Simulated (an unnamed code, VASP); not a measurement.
# Timings for Hg2AsP3: r²SCAN

The system is a crystal of composition Hg2AsP3. A relaxation of cell and atoms at the r²SCAN+rVV10 level (6 atoms, 10×10×10 k mesh) finished in 6.1 min in the unnamed code, on 2 threads of an Arm Neoverse V2.

Starting cell: 6 atoms, space group Immm, edges of 8.555 Å, angles of 162.2°, 143.9° and 40.5°, 18.72 Å³ per atom. Relaxation of cell and atoms, computed with the unnamed code. Settings: plane waves to 500 eV with PAW; a 10×10×10 k mesh; no spin polarisation. r²SCAN+rVV10 took 6.1 min on 2 threads of an Arm Neoverse V2. Result: relaxed volume 18.87 Å³/atom, no gap.

The cell is the same as at the start above. Single point with forces and stress, run with VASP 6.6.1. Settings: plane waves to 500 eV with PAW (As, Hg, P); a 6×6×6 k mesh; no spin polarisation; PBEsol. Result: no gap, pressure 0.6 GPa, largest force 0.017 eV/Å.

The r²SCAN+rVV10 run was launched with `dft run input.yaml --threads 2 --pin off --max-ram 2211MiB --backend cpu --events-out ev --progress --plain --runs-dir out`.

Each time is the wall time of a single run on a host shared with other jobs, which makes it rough. The unnamed code was a development build of December 2026, and later builds may differ in speed. Results belong to these settings; their convergence is not shown here.
